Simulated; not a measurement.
# C2H7FO2Sn at 8 levels of theory: results, times and hardware

C2H7FO2Sn (SMILES C[O][SnH]([F])[O]C) has 13 atoms, and is taken here as neutral and with spin multiplicity 1. A run at the CCSD(T)/def2-TZVPP level (303 basis functions) needed 17 s, on one NVIDIA H100 GPU and 2 threads of an AMD EPYC 7R13 (Zen 3). Every run below took under a minute.

Neighbour distances include: Sn–F 1.92 Å, Sn–O 1.93 to 1.94 Å, C–O 1.41 Å, Sn–H 1.69 Å. Single points, run with an electronic-structure code. Settings: core potential. Each one ran with one NVIDIA H100 GPU and 2 threads of an AMD EPYC 7R13 (Zen 3).

| Method | Basis | Energy (hartree) | Correlation energy (hartree) | HOMO–LUMO gap (eV) | Dipole (D) | Wall time | Notes |
| --- | --- | --- | --- | --- | --- | --- | --- |
| PBE-D4 | def2-TZVPP (303 functions) | −544.83019 | – | 4.39 | 1.28 | 6.0 s | also forces |
| r²SCAN-D4 | def2-TZVPP (303 functions) | −545.11086 | – | 5.01 | 1.34 | 6.0 s | also forces |
| PBE0-D4 | def2-TZVPP (303 functions) | −544.84637 | – | 7.01 | – | 6.0 s |  |
| ωB97M-V | def2-TZVPP (303 functions) | −545.02613 | – | 11.44 | 1.38 | 10 s | also forces |
| ωB97X-V | def2-TZVPP (303 functions) | −545.06822 | – | 11.70 | – | 8.5 s |  |
| B2PLYP | def2-TZVPP (303 functions) | −544.75900 | – | – | – | 8.0 s | 9 frozen orbitals |
| MP2 | def2-QZVPP (577 functions) | −544.22167 | −1.70059 | – | – | 6.0 s | 9 frozen orbitals |
| CCSD(T) | def2-TZVPP (303 functions) | −543.97311 | −1.47181 | – | – | 17 s | 9 frozen orbitals |

No ratio to PBE-D4/def2-TZVPP is drawn for the higher levels, because of different settings or a GPU on a shared host.

The CCSD(T)/def2-TZVPP run was launched with `dft run in.yaml --threads 2 --pin off --events-out ev --progress --plain --max-ram 32768MiB --backend cuda --devices 0, --max-vram 18GiB`.

Each time is the wall time of a single run on a host shared with other jobs, which makes it rough. Other jobs may have used the GPU too. The program was a development build of December 2026, and later builds may differ in speed. Unless noted, its times include a search for a lower state from other starts. The results hold for the settings shown, and need not be converged.
